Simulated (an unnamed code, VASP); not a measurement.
# Sn16HSe16 at 3 levels of theory: results, times and hardware

The system is a supercell of composition Sn16HSe16 with a charge of +1 per cell. A run at the r²SCANh level (33 atoms, 1×1×1 k mesh) finished in 4.8 min in VASP, on one NVIDIA H100 GPU and 1 MPI rank on an AMD EPYC 7R13 (Zen 3).

Cell: 33 atoms, edges of 11.812, 8.416 and 9.117 Å, angles of 90°, 27.46 Å³ per atom. Single points with forces and stress, run with VASP 6.6.1. Settings: a 1×1×1 k mesh; no spin polarisation.
- PBE (plane waves to 400 eV with PAW (H, Se, Sn_d)): 2.2 min with 1 MPI rank on an AMD EPYC (Zen 5); largest force 0.027 eV/Å
- r²SCANh (plane waves to 440 eV with PAW (H, Se, Sn_d); PRECFOCK = Fast): 4.8 min on one NVIDIA H100 GPU and 1 MPI rank on an AMD EPYC 7R13 (Zen 3); largest force 0.404 eV/Å

No cost ratio is given, since the runs differ in hardware and settings. The time of r²SCANh includes a first step with PBE, which took 48 s. A busy host probably lengthened the run of r²SCANh.

Cell: 33 atoms, edges of 11.812, 8.416 and 9.117 Å, angles of 90°, 27.46 Å³ per atom. Its atoms' positions may differ from those above. Single points with forces, computed with the unnamed code. Settings: a 1×1×1 shifted k mesh; no spin polarisation. Hardware for each run: one NVIDIA H100 GPU and 2 threads of an AMD EPYC 7R13 (Zen 3).
- PBE (plane waves to 550 eV with PAW (an earlier set)): gap 1.69 eV, largest force 0.028 eV/Å
- r²SCAN (plane waves to 500 eV with PAW (an earlier set)): gap 1.95 eV, largest force 0.237 eV/Å

Each step of the r²SCANh run was launched with `mpirun -np 1 vasp_gam > vasp.out`.

Each time is the wall time of a single run on a host shared with other jobs, which makes it rough. Other jobs may have used the GPU too. The unnamed code was a development build of December 2026. Gaps lie between the cell's highest filled and lowest empty level on the k mesh. The 1×1×1 mesh is coarse, and a denser one would cost more. The results hold for the settings shown, and need not be converged.
